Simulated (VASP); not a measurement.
# How long does r²SCAN take for Mg5Y?

The system is a crystal of composition Mg5Y. A run at the r²SCAN level (6 atoms, 6×6×4 k mesh) needed 4.1 min in VASP, with 1 MPI rank on an Intel Xeon.

Cell: 6 atoms, space group P-62m, edges of 5.733, 5.733 and 5.151 Å, angles of 90°, 90° and 120°, 24.43 Å³ per atom. Single points with forces and stress, computed with VASP 6.6.1. Settings: no spin polarisation.

| Method | Basis | k mesh | Gap (eV) | Pressure (GPa) | Largest force (eV/Å) | Wall time | Hardware |
| --- | --- | --- | --- | --- | --- | --- | --- |
| LDA | PAW (Mg, Y_sv), 600 eV | 6×6×6 | none | −2.5 | 0.028 | 1.9 min | 1 MPI rank, Intel Xeon Platinum 8259CL (Cascade Lake) |
| PBEsol | PAW (Mg, Y_sv), 520 eV | 4×4×4 | none | −0.8 | 0.003 | 41 s | 1 MPI rank, Intel Xeon Platinum 8259CL (Cascade Lake) |
| r²SCAN | PAW (Mg, Y_sv), 660 eV | 6×6×4 | none | −0.1 | 0.115 | 4.1 min | 1 MPI rank, Intel Xeon |

No ratio to LDA is drawn for r²SCAN, since the runs differ in hardware and settings. The time of r²SCAN includes a first step with PBE, which took 66 s.

The starting cell is the same as above. Relaxation of cell and atoms, computed with VASP 6.6.1. Settings: plane waves to 600 eV with PAW (Mg, Y_sv); a 9×9×8 k mesh; no spin polarisation. r²SCAN took 67 min with 1 MPI rank on an AMD EPYC (Zen 5). Result: relaxed volume 24.38 Å³/atom, no gap.

The time of r²SCAN includes a first step with PBE, which took 1.7 min.

Each step of the r²SCAN (single point) run was launched with `mpirun -np 1 vasp_std > vasp.out`.

Times are wall-clock times, each measured once on a shared host, where other jobs can slow it. The results hold for the settings shown, and need not be converged.
